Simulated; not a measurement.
# The cost of calculations on CH5BTe

CH5BTe has 8 atoms, and is taken here as neutral and with spin multiplicity 1. A run at the CCSD(T)/def2-TZVPP level (182 basis functions) needed 76 s, on 2 threads of an Arm Neoverse V1.

Neighbour distances include: B–Te 2.23 Å, B–C 1.43 Å, Te–H 1.67 Å, C–H 1.09 Å. Single points, run with an electronic-structure code. Settings: def2-TZVPP (182 functions); core potential. Each one ran with 2 threads of an Arm Neoverse V1.

| Method | Energy (hartree) | Correlation energy (hartree) | HOMO–LUMO gap (eV) | Wall time | Notes |
| --- | --- | --- | --- | --- | --- |
| PBE-D4 | −333.83473 | – | – | 1.9 s |  |
| r²SCAN-D4 | −333.99950 | – | – | 4.3 s |  |
| B3LYP-D4 | −334.04872 | – | – | 2.5 s |  |
| PBE0-D4 | −333.86324 | – | 4.66 | 2.7 s |  |
| ωB97M-V | −333.85900 | – | – | 9.5 s |  |
| CCSD(T) | −333.19760 | −0.79714 | – | 76 s | 6 frozen orbitals |

At the same numerical settings on the same kind of machine, r²SCAN-D4 took about 2.2 times as long as PBE-D4, ωB97M-V about 4.9 times and CCSD(T) about 39 times.

The CCSD(T) run was launched with `dft run in.yaml --threads 2 --pin off --events-out ev --progress --plain --max-ram 4352MiB`.

Each time is the wall time of a single run on a host shared with other jobs, which makes it rough. The program was a development build of December 2026, and later builds may differ in speed. Unless noted, its times include a search for a lower state from other starts. Results belong to these settings; their convergence is not shown here.
